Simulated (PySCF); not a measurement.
# How long does PBE0 take for C6H4F4?

C6H4F4 (SMILES FC(F)=C(F)C1(F)C2CC21) has 14 atoms, and is taken here as neutral and with spin multiplicity 1. An NMR calculation at the PBE0/pcSseg-1 level (190 basis functions) took 26 s in PySCF, on 1 thread of an Arm Neoverse V1. Every run below took under a minute.

Neighbour distances: C–F 1.32 to 1.37 Å, C–C 1.33 to 1.50 Å, C–H 1.07 to 1.08 Å. NMR calculations, computed with PySCF 2.14.0 (with in-house routines). Settings: density fitting. Each one ran with 1 thread of an Arm Neoverse V1.
- HSE06 (MINI, 54 functions): 12 s; mean C shielding 171.0 ppm, mean H shielding 28.48 ppm, HOMO–LUMO gap 6.05 eV
- PBE0 (pcSseg-1, 190 functions; continuum solvent, acetone): 26 s; mean C shielding 111.2 ppm, mean H shielding 29.33 ppm, HOMO–LUMO gap 7.45 eV

No ratio is drawn from the two times, since the runs differ in settings.

Each time is the wall time of a single run on a host shared with other jobs, which makes it rough. The results hold for the settings shown, and need not be converged.
